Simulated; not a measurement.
# Ga48N48O: results and run times by method

The system is a supercell of composition Ga48N48O with a charge of −2 per cell. A run at the HSE06 level (97 atoms, 1×1×1 shifted k mesh) needed 26 s, on one NVIDIA H100 GPU and 4 threads of an AMD EPYC 7R13 (Zen 3). Every run below took under a minute.

Cell: 97 atoms, edges of 11.150, 11.150 and 10.487 Å, angles of 90°, 90° and 120°, 11.64 Å³ per atom. Single points with forces, run with an electronic-structure code. Settings: a 1×1×1 shifted k mesh; no spin polarisation. Each one ran with one NVIDIA H100 GPU and 4 threads of an AMD EPYC 7R13 (Zen 3).

| Method | Basis | Gap (eV) | Largest force (eV/Å) | Wall time |
| --- | --- | --- | --- | --- |
| r²SCAN | PAW (an earlier set), 500 eV | 2.25 | 0.301 | 3.1 s |
| HSE06 | PAW (an earlier set), 420 eV | 3.12 | 0.361 | 26 s |

No ratio is drawn from the two times, since the runs differ in settings.

Times are wall-clock times, each measured once on a host shared with other jobs, which makes it rough. Other jobs may have used the GPU too. The program was a development build of December 2026, and later builds may differ in speed. Gaps lie between the cell's highest filled and lowest empty level on the k mesh. Results belong to these settings; their convergence is not shown here.
